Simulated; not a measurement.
# How long does r²SCAN take for SiTeO2?

SiTeO2 (SMILES O1[Si]2O[Te]12) has 4 atoms, and is taken here as neutral and with spin multiplicity 3, which need not be its ground state. A run at the r²SCAN-D4/def2-SVP level (72 basis functions) finished in 4.5 s, on 1 thread of an Arm Neoverse V2. Every run below took under ten seconds.

Neighbour distances: Si–Te 1.78 Å, Te–O 2.32 Å, Si–O 1.09 Å. Single points, computed with an electronic-structure code. Settings: unrestricted. Hardware for each run: 1 thread of an Arm Neoverse V2.

| Method | Basis | Energy (hartree) | Wall time | Notes |
| --- | --- | --- | --- | --- |
| r²SCAN-D4 | def2-SVP (72 functions) | −706.37562 | 4.5 s | no search from other starts; core potential |
| HF | STO-3G (46 functions) | −6978.84463 | 2.4 s |  |

No cost ratio is given, since the runs differ in settings.

The r²SCAN-D4/def2-SVP run was launched with `dft run input.yaml --threads 1 --pin off --max-ram 2610MiB --events-out events.jsonl --progress --plain --runs-dir runs`.

Times are wall-clock times, each measured once on a shared host, where other jobs can slow it. The program was a development build of December 2026, and later builds may differ in speed. Unless noted, its times include a search for a lower state from other starts. The results hold for the settings shown, and need not be converged.
